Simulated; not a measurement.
# Nb3SnS6 at 2 levels of theory: results, times and hardware

The system is a crystal of composition Nb3SnS6. A run at the r²SCAN level (20 atoms, 7×7×3 k mesh) took 64 s, on 1 thread of an Intel Xeon 6975P-C (Granite Rapids). Every run below took under five minutes.

Cell: 20 atoms, space group P6_3/mcm, edges of 5.848, 5.848 and 14.474 Å, angles of 90°, 90° and 120°, 21.44 Å³ per atom. Single points with forces, stress, populations and field gradients, computed with an electronic-structure code. Settings: a 7×7×3 k mesh; no spin polarisation. Hardware for each run: 1 thread of an Intel Xeon 6975P-C (Granite Rapids).

| Method | Basis | Gap (eV) | Pressure (GPa) | Largest force (eV/Å) | Wall time |
| --- | --- | --- | --- | --- | --- |
| PBE | PAW, 420 eV | none | −0.3 | 0.119 | 34 s |
| r²SCAN | PAW, 500 eV | none | −1.2 | 0.166 | 64 s |

No cost ratio is given, since the runs differ in settings.

The r²SCAN run was launched with `dft run input.yaml --threads 1 --pin off --max-ram 2560MiB --backend cpu --events-out ev --progress --plain --runs-dir out`.

Times are wall-clock times, each measured once on a shared host, where other jobs can slow it. The program was a development build of December 2026, and later builds may differ in speed. Results belong to these settings; their convergence is not shown here.
